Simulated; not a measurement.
# What PBE and CCSD(T) cost for C3H11GeN

C3H11GeN has 16 atoms, and is taken here as neutral and with spin multiplicity 1. A run at the CCSD(T)/def2-SVP level (143 basis functions) needed 31 s, on 4 threads of an Arm Neoverse V1, building on an earlier run.

Neighbour distances include: Ge–N 1.84 Å, Ge–C 1.95 to 1.96 Å, C–N 1.44 Å, Ge–H 1.55 Å. Single points, computed with an electronic-structure code. Settings: no search from other starts; started from an earlier run. Each one ran with 4 threads of an Arm Neoverse V1.

| Method | Basis | Energy (hartree) | Correlation energy (hartree) | HOMO–LUMO gap (eV) | Dipole (D) | Wall time | Notes |
| --- | --- | --- | --- | --- | --- | --- | --- |
| PBE-D4 | def2-TZVP (238 functions) | −2252.22116 | – | 5.07 | 1.04 | 3.1 s | also forces |
| r²SCAN-D4 | def2-TZVP (238 functions) | −2252.65784 | – | 5.99 | – | 5.5 s |  |
| HF | def2-TZVP (238 functions) | −2249.90177 | – | 13.08 | – | 2.4 s |  |
| HSE06-D4 | def2-TZVP (238 functions) | −2252.29462 | – | 6.46 | – | 4.2 s |  |
| PBE0-D4 | def2-TZVP (238 functions) | −2252.30572 | – | 7.23 | – | 4.0 s |  |
| r²SCAN0-D4 | def2-TZVP (238 functions) | −2252.62463 | – | 7.87 | – | 6.0 s |  |
| MP2 | def2-TZVP (238 functions) | −2250.88602 | −0.98422 | – | – | 3.8 s | 13 frozen orbitals |
| CCSD(T) | def2-SVP (143 functions) | −2250.37217 | −0.92792 | – | – | 31 s | 13 frozen orbitals |

No ratio to PBE-D4/def2-TZVP is drawn for the higher levels, since the runs differ in settings.

The CCSD(T)/def2-SVP run was launched with `dft run in.yaml --threads 4 --pin off --events-out ev --progress --plain --max-ram 4787MiB`.

Times are wall-clock times, each measured once on a shared host, where other jobs can slow it. The program was a development build of December 2026, and later builds may differ in speed. Results belong to these settings; their convergence is not shown here.
